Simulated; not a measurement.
In7As7H20: results and run times by method

In7As7H20 has 34 atoms, and is taken here with a charge of +1 and with spin multiplicity 2. A run at the PBE0-D4/def2-SVP level (506 basis functions) finished in 29 s, on one NVIDIA H100 GPU and 2 threads of an AMD EPYC 7R13 (Zen 3). Every run below took under a minute.

Neighbour distances: In–In 3.27 Å, In–As 2.64 to 2.75 Å, In–H 1.73 to 1.99 Å, As–H 1.53 to 1.54 Å. Single points, run with an electronic-structure code. Settings: def2-SVP (506 functions); unrestricted; no search from other starts; density fitting; core potential. Each one ran with one NVIDIA H100 GPU and 2 threads of an AMD EPYC 7R13 (Zen 3).

Method      Energy (hartree)  Wall time  Notes
PBE-D4      −16989.77239      22 s       started from an earlier run
PBE0-D4     −16990.24615      29 s
r²SCANh-D4  −16992.45387      28 s       started from an earlier run

No ratio to PBE-D4 is drawn for PBE0-D4 or r²SCANh-D4, because of different settings or a start from an earlier run.

The PBE0-D4 run was launched with:
    dft run in.yaml --threads 2 --pin off --events-out ev --progress --plain --max-ram 32768MiB --backend cuda --devices 0, --max-vram 18GiB

Each time is the wall time of a single run on a shared host, where other jobs can slow it. Other jobs may have used the GPU too. The program was a development build of December 2026, and later builds may differ in speed. The results hold for the settings shown, and need not be converged.
